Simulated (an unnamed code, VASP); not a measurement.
# How long does HSE06 take for HfCd2?

The system is a crystal of composition HfCd2. A run at the HSE06 level (6 atoms, 2×2×2 k mesh) needed 7.5 min in VASP, with 1 MPI rank on an Intel Xeon Platinum 8488C (Sapphire Rapids).

Starting cell: 6 atoms, space group Fd-3m, edges of 5.514 Å, angles of 60°, 19.76 Å³ per atom. Relaxation of cell and atoms, run with the unnamed code. Settings: plane waves to 500 eV with PAW; an 8×8×8 k mesh; no spin polarisation; r²SCAN. Result: relaxed volume 20.67 Å³/atom, no gap.

Another cell: 6 atoms, space group Fd-3m, edges of 5.803 Å, angles of 60°, 23.03 Å³ per atom. Single point, computed with VASP 6.6.1. Settings: plane waves to 400 eV with PAW (Cd, Hf_pv); a 2×2×2 k mesh; no spin polarisation. HSE06 took 7.5 min with 1 MPI rank on an Intel Xeon Platinum 8488C (Sapphire Rapids). Result: no gap, pressure −7.4 GPa.

The time of HSE06 includes a first step with PBE, which took 14 s.

Each step of the HSE06 run was launched with `mpirun -np 1 vasp_std > vasp.out`.

Times are wall-clock times, each measured once on a shared host, where other jobs can slow it. The 2×2×2 mesh is coarse, and a denser one would cost more. Results belong to these settings; their convergence is not shown here.
